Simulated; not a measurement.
# Timings for B63N64H: PBE, HSE06 and more

The system is a supercell of composition B63N64H with a charge of −1 per cell. A run at the HSE06 level (128 atoms, 1×1×1 shifted k mesh) needed 49 s, on one NVIDIA H100 GPU and 4 threads of an AMD EPYC 7R13 (Zen 3), building on an earlier run. Every run below took under a minute.

Cell: 128 atoms, edges of 9.953, 9.953 and 12.991 Å, angles of 90°, 90° and 120°, 8.71 Å³ per atom. Single points with forces, computed with an electronic-structure code. Settings: a 1×1×1 shifted k mesh; spin-polarised; total moment held. Each one ran with one NVIDIA H100 GPU and 4 threads of an AMD EPYC 7R13 (Zen 3).
- PBE (plane waves to 420 eV with PAW (an earlier set); started from an earlier run): 2.1 s; gap 1.15 eV, largest force 0.026 eV/Å, net moment 1.00 μB
- r²SCAN (plane waves to 500 eV with PAW (an earlier set)): 3.6 s; gap 1.71 eV, largest force 0.367 eV/Å, net moment 1.00 μB
- HSE06 (plane waves to 420 eV with PAW (an earlier set); started from an earlier run; also populations, field gradients and analysis of states): 49 s; gap 2.47 eV, largest force 0.373 eV/Å, net moment 1.00 μB

No ratio to PBE is drawn for r²SCAN or HSE06, since the runs differ in settings. The gap is 1.32 eV wider with HSE06 than with PBE.

Times are wall-clock times, each measured once on a shared host, where other jobs can slow it. Other jobs may have used the GPU too. The times of the program are those of a development build of December 2026. With spin, its times can include a search for a lower state. Gaps lie between the cell's highest filled and lowest empty level on the k mesh. The 1×1×1 mesh is coarse, and a denser one would cost more. Results belong to these settings; their convergence is not shown here.
